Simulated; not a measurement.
What PBE and full CI cost for SiNH3F

SiNH3F (SMILES N[SiH-]F) has 6 atoms, and is taken here with a charge of −1 and with spin multiplicity 3, which need not be its ground state. A run at the full CI/STO-3G level (22 basis functions) took 73 s, on 1 thread of an Arm Neoverse V1. Every run below took under five minutes.

Neighbour distances: Si–F 1.72 Å, Si–N 1.79 Å, Si–H 1.56 Å, N–H 1.01 to 1.02 Å. Single points, run with an electronic-structure code. Settings: STO-3G (22 functions); unrestricted. Each run used 1 thread of an Arm Neoverse V1.

Method    Energy (hartree)  Correlation energy (hartree)  Wall time  Notes
BLYP      −439.82390        –                             2.9 s
PBE       −439.59563        –                             3.0 s
r²SCAN    −439.85363        –                             7.2 s
HF        −438.67411        –                             0.20 s
HSE06     −439.65426        –                             3.6 s
PBE0      −439.66678        –                             2.9 s
ωB97M-V   −439.93072        –                             41 s
B2PLYP    −439.55978        –                             3.3 s      7 frozen orbitals
MP2       −438.74774        −0.07363                      0.20 s     7 frozen orbitals
RPA@PBE   −438.85440        −0.22222                      5.1 s      7 frozen orbitals
CCSD(T)   −438.77856        −0.10445                      0.48 s     7 frozen orbitals
CCSDT     −438.77951        −0.10539                      2.2 s      7 frozen orbitals
CCSDT(Q)  −438.77970        −0.10558                      3.0 s      7 frozen orbitals
full CI   −438.77962        –                             73 s       7 frozen orbitals

No ratio to PBE is drawn for the higher levels, because of different settings or searches for a lower state. CCSDT(Q) lies 1.14 millihartree below CCSD(T).

The full CI run was launched with:
    dft run molecule.yaml --threads 1 --pin off --max-ram 2610MiB --events-out events.jsonl --progress --plain --runs-dir runs

Times are wall-clock times, each measured once on a host shared with other jobs, which makes it rough. The times of the program are those of a development build of December 2026. Unless noted, its times include a search for a lower state from other starts. Results belong to these settings; their convergence is not shown here.
